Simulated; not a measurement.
# Ag4CdO3 at 2 levels of theory: results, times and hardware

The system is a crystal of composition Ag4CdO3. A run at the r²SCAN level (8 atoms, 10×10×4 k mesh) took 2.6 min, on 1 thread of an Arm Neoverse V2. Every run below took under five minutes.

Cell: 8 atoms, space group Pmm2, edges of 3.066, 3.276 and 12.940 Å, angles of 90°, 16.24 Å³ per atom. Single points with forces and stress, computed with an electronic-structure code. Settings: no spin polarisation. Hardware for each run: 1 thread of an Arm Neoverse V2.

| Method | Basis | k mesh | Gap (eV) | Pressure (GPa) | Largest force (eV/Å) | Wall time |
| --- | --- | --- | --- | --- | --- | --- |
| PBE | PAW, 420 eV | 8×6×2 | none | 0.0 | 0.033 | 24 s |
| r²SCAN | PAW, 500 eV | 10×10×4 | none | −3.8 | 0.119 | 2.6 min |

No cost ratio is given, since the runs differ in settings.

The r²SCAN run was launched with `dft run input.yaml --threads 1 --pin off --max-ram 2560MiB --backend cpu --events-out ev --progress --plain --runs-dir out`.

Each time is the wall time of a single run on a shared host, where other jobs can slow it. The times of the program are those of a development build of December 2026. The results hold for the settings shown, and need not be converged.
